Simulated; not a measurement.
# Zr4OBr4 at 2 levels of theory: results, times and hardware

The system is a crystal of composition Zr4OBr4. A run at the r²SCAN level (9 atoms, 9×9×8 k mesh) took 7.2 min, on 2 threads of an Intel Xeon at 2.5 GHz (Skylake/Cascade Lake).

Cell: 9 atoms, space group R3m, edges of 3.613, 3.613 and 19.717 Å, angles of 84.7°, 84.7° and 60°, 24.62 Å³ per atom. Single points with forces, stress, Bader charges and fields on a grid, run with an electronic-structure code. Settings: plane waves to 500 eV with PAW; a 9×9×8 k mesh; no spin polarisation. Hardware for each run: 2 threads of an Intel Xeon at 2.5 GHz (Skylake/Cascade Lake).
- PBE: 5.6 min; no gap, pressure −0.9 GPa, largest force 0.148 eV/Å
- r²SCAN: 7.2 min; no gap, pressure −1.7 GPa, largest force 0.275 eV/Å

No cost ratio is given, since the runs differ in settings.

The r²SCAN run was launched with `dft run input.yaml --threads 2 --pin off --max-ram 4096MiB --backend cpu --events-out ev --progress --plain --runs-dir out`.

Each time is the wall time of a single run on a host shared with other jobs, which makes it rough. The program was a development build of December 2026, and later builds may differ in speed. The results hold for the settings shown, and need not be converged.
